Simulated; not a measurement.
# The cost of calculations on Si2H5S

Si2H5S has 8 atoms, and is taken here with a charge of +1 and with spin multiplicity 1. A run at the CCSD(T)/def2-TZVPP level (196 basis functions) finished in 38 s, on 2 threads of an Arm Neoverse V2. Every run below took under a minute.

Neighbour distances: Si–S 2.17 to 2.36 Å, Si–Si 2.67 Å, S–H 1.35 Å, Si–H 1.47 to 1.59 Å. Single points, run with an electronic-structure code. Settings: def2-TZVPP (196 functions). Hardware for each run: 2 threads of an Arm Neoverse V2.

| Method | Energy (hartree) | Correlation energy (hartree) | HOMO–LUMO gap (eV) | Wall time | Notes |
| --- | --- | --- | --- | --- | --- |
| PBE-D4 | −979.45355 | – | – | 2.6 s |  |
| r²SCAN-D4 | −979.83724 | – | – | 6.0 s |  |
| B3LYP-D4 | −979.99272 | – | – | 3.1 s |  |
| PBE0-D4 | −979.54093 | – | 5.70 | 3.6 s |  |
| ωB97M-V | −979.84595 | – | – | 11 s |  |
| CCSD(T) | −978.54757 | −0.48828 | – | 38 s | 15 frozen orbitals |

On like hardware and at like settings, r²SCAN-D4 took about 2.4 times as long as PBE-D4, ωB97M-V about 4.3 times and CCSD(T) about 15 times.

The CCSD(T) run was launched with `dft run in.yaml --threads 2 --pin off --events-out ev --progress --plain --max-ram 4352MiB`.

Each time is the wall time of a single run on a shared host, where other jobs can slow it. The program was a development build of December 2026, and later builds may differ in speed. Unless noted, its times include a search for a lower state from other starts. Results belong to these settings; their convergence is not shown here.
